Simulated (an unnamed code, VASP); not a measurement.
# How long does r²SCAN take for YAl3N4?

The system is a crystal of composition YAl3N4. A relaxation of cell and atoms at the r²SCAN level (16 atoms, 6×6×6 k mesh) needed 9.0 min in the unnamed code, on 2 threads of an Intel Xeon Platinum 8259CL (Cascade Lake).

Starting cell: 16 atoms, space group Cmc2_1, edges of 4.960, 6.669 and 6.669 Å, angles of 120°, 90° and 90°, 11.94 Å³ per atom. Relaxation of cell and atoms, computed with the unnamed code. Settings: plane waves to 500 eV with PAW; a 6×6×6 k mesh; no spin polarisation. r²SCAN took 9.0 min on 2 threads of an Intel Xeon Platinum 8259CL (Cascade Lake). Result: relaxed volume 12.01 Å³/atom, gap 3.32 eV.

Starting cell: 16 atoms, space group Cmc2_1, edges of 5.087, 6.358 and 6.358 Å, angles of 120°, 90° and 90°, 11.13 Å³ per atom. Relaxation of cell and atoms, run with VASP 6.6.1. Settings: plane waves to 600 eV with PAW (Al, N, Y_sv); a 6×6×6 k mesh; no spin polarisation; PBE. Result: relaxed volume 12.24 Å³/atom, gap 2.70 eV.

The r²SCAN run was launched with `dft run input.yaml --threads 2 --pin off --max-ram 5120MiB --backend cpu --events-out ev --progress --plain --runs-dir out`.

Each time is the wall time of a single run on a shared host, where other jobs can slow it. The times of the unnamed code are those of a development build of December 2026. Gaps are read on the k mesh, which can miss the band edges. The results hold for the settings shown, and need not be converged.
